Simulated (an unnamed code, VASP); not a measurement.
The cost of calculations on BeTiF4

The system is a crystal of composition BeTiF4. A run at the r²SCAN level (6 atoms, 8×8×8 k mesh) finished in 5.3 min in the unnamed code, on 1 thread of an Intel Xeon at 2.7 GHz.

Starting cell: 6 atoms, space group I-4m2, edges of 5.505 Å, angles of 104°, 104° and 121.2°, 20.72 Å³ per atom. Relaxation of cell and atoms, run with VASP 6.6.1. Further output: populations. Settings: plane waves to 600 eV with PAW (Be, F, Ti_sv); an 8×8×8 k mesh; spin-polarised; PBE. Result: relaxed volume 20.79 Å³/atom, gap 0.50 eV, net moment 2.00 μB.

Another cell: 6 atoms, space group I-4m2, edges of 5.801 Å, angles of 102.4°, 102.4° and 124.8°, 23.69 Å³ per atom. Single point with forces, stress and populations, computed with the unnamed code. Settings: plane waves to 500 eV with PAW; an 8×8×8 k mesh; spin-polarised. r²SCAN took 5.3 min on 1 thread of an Intel Xeon at 2.7 GHz. Result: gap 1.35 eV, pressure −1.0 GPa, largest force 0.300 eV/Å, net moment 2.00 μB.

The r²SCAN run was launched with:
    dft run input.yaml --threads 1 --pin off --max-ram 2560MiB --backend cpu --events-out ev --progress --plain --runs-dir out

Times are wall-clock times, each measured once on a shared host, where other jobs can slow it. The times of the unnamed code are those of a development build of December 2026. With spin, its times can include a search for a lower state. Gaps are read on the k mesh, which can miss the band edges. Some runs may not have reached the lowest state. The results hold for the settings shown, and need not be converged.
